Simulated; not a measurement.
# Timings for ZrN2H6SCl2: PBE and B3LYP

ZrN2H6SCl2 has 12 atoms, and is taken here as neutral and with spin multiplicity 1. A geometry optimisation at the B3LYP-D4/def2-SVP level (143 basis functions) needed 2.5 min, on 4 threads of an Arm Neoverse V2. Every run below took under five minutes.

Neighbour distances at the start: Zr–Cl 2.37 Å, Zr–N 2.02 to 2.15 Å, S–H 1.35 to 1.38 Å, N–H 1.02 Å. No bond of normal length joins ZrN2H4Cl2 and H2S, which come within 2.26 Å. Geometry optimisation, computed with an electronic-structure code. Settings: def2-SVP (143 functions); core potential. B3LYP-D4 took 2.5 min on 4 threads of an Arm Neoverse V2. Result: energy −1478.59658 hartree, dipole 5.16 D.

Neighbour distances at the start: Zr–Cl 2.37 to 2.49 Å, Zr–N 2.01 Å, S–H 1.36 to 1.39 Å, N–H 1.03 Å. No bond of normal length joins ZrN2H4Cl2 and H2S, which come within 2.57 Å. Geometry optimisation, computed with an electronic-structure code. Settings: def2-SVP (143 functions); core potential. PBE-D4 took 75 s on 4 threads of an Arm Neoverse V1. Result: energy −1477.85012 hartree, dipole 2.72 D.

The B3LYP-D4 run was launched with `dft run input.yaml --threads 4 --pin off --max-ram 5120MiB --backend cpu --events-out ev --progress --plain --runs-dir out`.

Each time is the wall time of a single run on a shared host, where other jobs can slow it. The program was a development build of December 2026, and later builds may differ in speed. Unless noted, its times include a search for a lower state from other starts. The results hold for the settings shown, and need not be converged.
